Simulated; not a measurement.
# What r²SCAN and CCSD(T) cost for MgAlNH3OF

MgAlNH3OF (SMILES [NH2][Al]([F])[O][MgH]) has 8 atoms, and is taken here as neutral and with spin multiplicity 1. A run at the CCSD(T)/def2-SVP level (93 basis functions) finished in 20 s, on 1 thread of an Intel Xeon at 2.5 GHz (Skylake/Cascade Lake). Every run below took under a minute.

Neighbour distances include: Al–F 1.67 Å, Al–O 1.68 Å, Al–N 1.77 Å, Mg–O 1.80 Å. Single points, run with an electronic-structure code. Each run used 1 thread of an Intel Xeon at 2.5 GHz (Skylake/Cascade Lake).

| Method | Basis | Energy (hartree) | Correlation energy (hartree) | HOMO–LUMO gap (eV) | Dipole (D) | Wall time | Notes |
| --- | --- | --- | --- | --- | --- | --- | --- |
| PBE0 | def2-TZVPD (222 functions) | −673.99339 | – | 6.21 | 2.17 | 26 s | also forces |
| MP2 | def2-TZVPP (209 functions) | −673.34025 | −0.98246 | – | – | 14 s | 9 frozen orbitals |
| CCSD(T) | def2-SVP (93 functions) | −672.58536 | −0.67673 | – | – | 20 s | 9 frozen orbitals |

No ratio to PBE0/def2-TZVPD is drawn for MP2/def2-TZVPP or CCSD(T)/def2-SVP, since the runs differ in settings.

Another geometry was used too. Neighbour distances include: Al–F 1.66 Å, Al–O 1.66 Å, Al–N 1.77 Å, Mg–O 1.75 Å. Single point, computed with an electronic-structure code. Settings: def2-SVP (93 functions); no search from other starts. r²SCAN-D4 took 4.8 s on 1 thread of an Intel Xeon at 2.5 GHz (Skylake/Cascade Lake). Result: energy −673.83811 hartree.

The CCSD(T)/def2-SVP run was launched with `dft run input.yaml --threads 1 --pin off --max-ram 2610MiB --events-out events.jsonl --progress --plain --runs-dir runs`.

Times are wall-clock times, each measured once on a shared host, where other jobs can slow it. The times of the program are those of a development build of December 2026. Unless noted, its times include a search for a lower state from other starts. The results hold for the settings shown, and need not be converged.
